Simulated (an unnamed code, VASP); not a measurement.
# What r²SCAN cost for W16Ga6Sb6

The system is an interface cell of composition W16Ga6Sb6. A relaxation of the atoms at the r²SCAN+rVV10 level (28 atoms, 10×8×1 k mesh) finished in 82 s in the unnamed code, on one NVIDIA H100 GPU and 2 threads of an AMD EPYC 7R13 (Zen 3).

Starting cell: 28 atoms, edges of 4.317, 6.106 and 32.687 Å, angles of 90°. Relaxation of the atoms, run with the unnamed code. Settings: plane waves to 500 eV with PAW (an earlier set); a 10×8×1 k mesh; no spin polarisation. r²SCAN+rVV10 took 82 s on one NVIDIA H100 GPU and 2 threads of an AMD EPYC 7R13 (Zen 3). Result: no gap.

Another structure of this composition: 28 atoms, edges of 4.334, 6.130 and 32.725 Å, angles of 90°. Single point with forces and stress, run with VASP 6.6.1. Settings: plane waves to 400 eV with PAW (Ga_d, Sb, W_sv); a 5×4×1 k mesh; no spin polarisation; PBE-D3(BJ) with 1 MPI rank on an AMD EPYC (Zen 5). Result: no gap, largest force 0.038 eV/Å.

Each time is the wall time of a single run on a shared host, where other jobs can slow it. Other jobs may have used the GPU too. The unnamed code was a development build of December 2026, and later builds may differ in speed. The results hold for the settings shown, and need not be converged.
